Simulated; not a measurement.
# GaAl2 at 2 levels of theory: results, times and hardware

The system is a crystal of composition GaAl2. A run at the r²SCAN level (3 atoms, 16×16×16 k mesh) needed 33 s, on 1 thread of an Arm Neoverse V1. Every run below took under a minute.

Starting cell: 3 atoms, space group I4/mmm, edges of 6.298 Å, angles of 154.2°, 154.2° and 36.9°, 15.79 Å³ per atom. Relaxation of cell and atoms, run with an electronic-structure code. Settings: plane waves to 420 eV with PAW; a 10×10×10 k mesh; no spin polarisation. PBE took 14 s on 1 thread of an Arm Neoverse V1. Result: relaxed volume 17.12 Å³/atom, no gap.

Another cell: 3 atoms, space group I4/mmm, edges of 6.392 Å, angles of 153.7°, 153.7° and 37.5°, 17.05 Å³ per atom. Single point with forces and stress, run with an electronic-structure code. Settings: plane waves to 500 eV with PAW; a 16×16×16 k mesh; no spin polarisation. r²SCAN took 33 s on 1 thread of an Arm Neoverse V1. Result: no gap, pressure −3.4 GPa, largest force 0.016 eV/Å.

The r²SCAN run was launched with `dft run input.yaml --threads 1 --pin off --max-ram 2560MiB --backend cpu --events-out ev --progress --plain --runs-dir out`.

Times are wall-clock times, each measured once on a host shared with other jobs, which makes it rough. The times of the program are those of a development build of December 2026. The results hold for the settings shown, and need not be converged.
